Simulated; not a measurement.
# How long does CCSD(T) take for CH5ClGeSi?

CH5ClGeSi (SMILES [SiH3][CH2][Ge][Cl]) has 9 atoms, and is taken here as neutral and with spin multiplicity 1. A run at the CCSD(T)/def2-SVP level (107 basis functions) took 6.6 s, on 2 threads of an Intel Xeon 6975P-C (Granite Rapids).

Neighbour distances include: Ge–Cl 2.22 Å, Ge–C 1.99 Å, Si–C 1.89 Å, Si–H 1.49 to 1.50 Å. Single points, computed with an electronic-structure code. Each one ran with 2 threads of an Intel Xeon 6975P-C (Granite Rapids).

| Method | Basis | Energy (hartree) | Correlation energy (hartree) | HOMO–LUMO gap (eV) | Dipole (D) | Wall time | Notes |
| --- | --- | --- | --- | --- | --- | --- | --- |
| PBE0 | def2-TZVPD (225 functions) | −2867.29132 | – | 4.28 | 2.37 | 6.9 s | also forces |
| MP2 | def2-TZVPP (233 functions) | −2865.37287 | −0.72270 | – | – | 5.7 s | 20 frozen orbitals |
| CCSD(T) | def2-SVP (107 functions) | −2864.73013 | −0.65073 | – | – | 6.6 s | 20 frozen orbitals |

No ratio to PBE0/def2-TZVPD is drawn for MP2/def2-TZVPP or CCSD(T)/def2-SVP, since the runs differ in settings.

Another geometry was used too. Neighbour distances include: Ge–Cl 2.16 Å, Ge–C 2.04 Å, Si–C 1.90 Å, Si–H 1.46 to 1.47 Å. Single point, computed with an electronic-structure code. Settings: def2-SVP (107 functions); no search from other starts. r²SCAN-D4 took 1.3 s on 2 threads of an Intel Xeon 6975P-C (Granite Rapids). Result: energy −2867.22286 hartree, HOMO–LUMO gap 2.66 eV.

The CCSD(T)/def2-SVP run was launched with `dft run input.yaml --threads 2 --pin off --max-ram 4350MiB --events-out events.jsonl --progress --plain --runs-dir runs`.

Each time is the wall time of a single run on a host shared with other jobs, which makes it rough. The program was a development build of December 2026, and later builds may differ in speed. Unless noted, its times include a search for a lower state from other starts. Results belong to these settings; their convergence is not shown here.
